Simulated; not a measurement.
The cost of calculations on Li2GeF6

The system is a periodic cell of composition Li2GeF6. A run at the r²SCAN level (27 atoms, 3×3×5 k mesh) took 2.2 min, on 1 thread of an Arm Neoverse V1. Every run below took under five minutes.

Cell: 27 atoms, space group P321, edges of 8.410, 8.410 and 4.620 Å, angles of 90°, 90° and 120°, 10.48 Å³ per atom. Single points with forces, stress, populations and field gradients, run with an electronic-structure code. Settings: a 3×3×5 k mesh; no spin polarisation. Each one ran with 1 thread of an Arm Neoverse V1.

Method  Basis        Gap (eV)  Pressure (GPa)  Largest force (eV/Å)  Wall time  Notes
PBE     PAW, 420 eV  6.25      2.6             0.001                 81 s       also fields on a grid
r²SCAN  PAW, 500 eV  7.13      −3.6            0.522                 2.2 min

No cost ratio is given, since the runs differ in settings.

The r²SCAN run was launched with:
    dft run input.yaml --threads 1 --pin off --max-ram 3072MiB --backend cpu --events-out ev --progress --plain --runs-dir out

Each time is the wall time of a single run on a host shared with other jobs, which makes it rough. The times of the program are those of a development build of December 2026. Gaps are read on the k mesh, which can miss the band edges. Results belong to these settings; their convergence is not shown here.
